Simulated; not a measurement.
# Timings for LuSBr: PBE and r²SCAN

The system is a crystal of composition LuSBr. A relaxation of cell and atoms at the r²SCAN level (6 atoms, 6×4×4 k mesh) finished in 3.9 min, on 1 thread of an Arm Neoverse V1.

Starting cell: 6 atoms, space group Pmmn, edges of 3.941, 5.252 and 8.213 Å, angles of 90°, 28.34 Å³ per atom. Relaxations of cell and atoms, computed with an electronic-structure code. Settings: a 6×4×4 k mesh; no spin polarisation.
- PBE (plane waves to 420 eV with PAW): 2.9 min on 1 thread of an Arm Neoverse V2; relaxed volume 32.06 Å³/atom, gap 2.89 eV
- r²SCAN (plane waves to 500 eV with PAW): 3.9 min on 1 thread of an Arm Neoverse V1; relaxed volume 29.28 Å³/atom, gap 3.25 eV

No ratio is drawn from the two times, since the runs differ in hardware and settings.

The r²SCAN run was launched with `dft run input.yaml --threads 1 --pin off --max-ram 2560MiB --backend cpu --events-out ev --progress --plain --runs-dir out`.

Times are wall-clock times, each measured once on a shared host, where other jobs can slow it. The times of the program are those of a development build of December 2026. Gaps are read on the k mesh, which can miss the band edges. Results belong to these settings; their convergence is not shown here.
